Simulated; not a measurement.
# The cost of calculations on C4H5N3O

C4H5N3O (SMILES CN=Cc1ncon1) has 13 atoms, and is taken here as neutral and with spin multiplicity 1. A run at the r²SCAN-D4/def2-SVP level (137 basis functions) finished in 1.9 s, on 4 threads of an Arm Neoverse V1. Every run below took under ten seconds.

Neighbour distances include: N–O 1.36 Å, C–O 1.33 Å, C–N 1.26 to 1.43 Å, C–C 1.46 Å. Single points, computed with an electronic-structure code. Each run used 4 threads of an Arm Neoverse V1.

| Method | Basis | Energy (hartree) | Wall time | Notes |
| --- | --- | --- | --- | --- |
| r²SCAN-D4 | def2-SVP (137 functions) | −394.32690 | 1.9 s | no search from other starts |
| HF | STO-3G (45 functions) | −387.52099 | 0.18 s |  |

No ratio is drawn from the two times, since the runs differ in settings.

The r²SCAN-D4/def2-SVP run was launched with `dft run input.yaml --threads 4 --pin off --max-ram 7830MiB --events-out events.jsonl --progress --plain --runs-dir runs`.

Times are wall-clock times, each measured once on a host shared with other jobs, which makes it rough. The times of the program are those of a development build of December 2026. Unless noted, its times include a search for a lower state from other starts. The results hold for the settings shown, and need not be converged.
